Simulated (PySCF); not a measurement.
# What mPW1PW91 and PBE0 cost for C6H9FO2

C6H9FO2 (SMILES C=CC(CF)C(=O)OC) has 18 atoms, and is taken here as neutral and with spin multiplicity 1. An NMR calculation at the PBE0/pcSseg-1 level (198 basis functions) took 22 s in PySCF, on 1 thread of an Intel Xeon 6975P-C (Granite Rapids). Every run below took under a minute.

Neighbour distances: C–F 1.37 Å, C–O 1.20 to 1.42 Å, C–C 1.32 to 1.53 Å, C–H 1.08 to 1.09 Å. NMR calculations with field gradients, computed with PySCF 2.14.0 (with in-house routines). Settings: density fitting. Hardware for each run: 1 thread of an Intel Xeon 6975P-C (Granite Rapids).

| Method | Basis | Mean C shielding (ppm) | Mean H shielding (ppm) | HOMO–LUMO gap (eV) | Wall time |
| --- | --- | --- | --- | --- | --- |
| PBE0 | pcSseg-1 (198 functions) | 78.8 | 27.01 | 7.34 | 22 s |
| mPW1PW91 | ANO-RCC-VDZP (171 functions) | 85.0 | 27.17 | 7.37 | 38 s |

No cost ratio is given, since the runs differ in settings.

Each time is the wall time of a single run on a host shared with other jobs, which makes it rough. The results hold for the settings shown, and need not be converged.
